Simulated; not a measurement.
# LiSi2H4 at 3 levels of theory: results, times and hardware

LiSi2H4 (SMILES [Li][SiH+][SiH3]) has 7 atoms, and is taken here with a charge of +1 and with spin multiplicity 1. A run at the CCSD(T)/def2-TZVPP level (159 basis functions) took 24 s, on 1 thread of an Arm Neoverse V1.

Neighbour distances: Si–Si 2.38 Å, Li–Si 2.62 Å, Si–H 1.49 to 1.52 Å. Single points, computed with an electronic-structure code. Each run used 1 thread of an Arm Neoverse V1.
- PBE0 (def2-TZVPD, 139 functions; also forces): 5.4 s; energy −588.38096 hartree, HOMO–LUMO gap 3.67 eV
- CCSD(T) (def2-TZVPP, 159 functions; 10 frozen orbitals): 24 s; energy −587.73663 hartree, correlation energy −0.31855 hartree

No ratio is drawn from the two times, since the runs differ in settings.

Another geometry was used too. Neighbour distances: Si–Si 2.37 Å, Li–Si 2.63 Å, Si–H 1.47 to 1.49 Å. Single point, run with an electronic-structure code. Settings: def2-SVP (65 functions); no search from other starts. r²SCAN-D4 took 1.9 s on 1 thread of an Arm Neoverse V1. Result: energy −588.37796 hartree.

The CCSD(T)/def2-TZVPP run was launched with `dft run input.yaml --threads 1 --pin off --max-ram 2610MiB --events-out events.jsonl --progress --plain --runs-dir runs`.

Each time is the wall time of a single run on a shared host, where other jobs can slow it. The program was a development build of December 2026, and later builds may differ in speed. Unless noted, its times include a search for a lower state from other starts. Results belong to these settings; their convergence is not shown here.
